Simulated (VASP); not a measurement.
Timings for AcF3: PBE, r²SCAN and more

The system is a crystal of composition AcF3. A run at the r²SCAN level (4 atoms, 8×8×8 k mesh) finished in 2.8 min in VASP, with 1 MPI rank on an Intel Xeon Platinum 8488C (Sapphire Rapids). Every run below took under five minutes.

Cell: 4 atoms, space group Fm-3m, edges of 4.158 Å, angles of 60°, 12.71 Å³ per atom. Single points, run with VASP 6.6.1. Settings: no spin polarisation.

Method  Basis                k mesh    Gap (eV)  Pressure (GPa)  Wall time  Hardware                                                 Notes
LDA     PAW (Ac, F), 600 eV  12×12×12  7.61      −0.1            87 s       1 MPI rank, Intel Xeon Platinum 8488C (Sapphire Rapids)  also fields on a grid
PBE     PAW (Ac, F), 600 eV  8×8×8     7.80      11.0            25 s       1 MPI rank, Intel Xeon Platinum 8559C (Emerald Rapids)   also fields on a grid
r²SCAN  PAW (Ac, F), 800 eV  8×8×8     8.57      8.4             2.8 min    1 MPI rank, Intel Xeon Platinum 8488C (Sapphire Rapids)

No ratio to PBE is drawn for r²SCAN, since the runs differ in hardware and settings. The time of r²SCAN includes a first step with PBE, which took 46 s.

Each step of the r²SCAN run was launched with:
    mpirun -np 1 vasp_std > vasp.out

Each time is the wall time of a single run on a host shared with other jobs, which makes it rough. Gaps are read on the k mesh, which can miss the band edges. The results hold for the settings shown, and need not be converged.
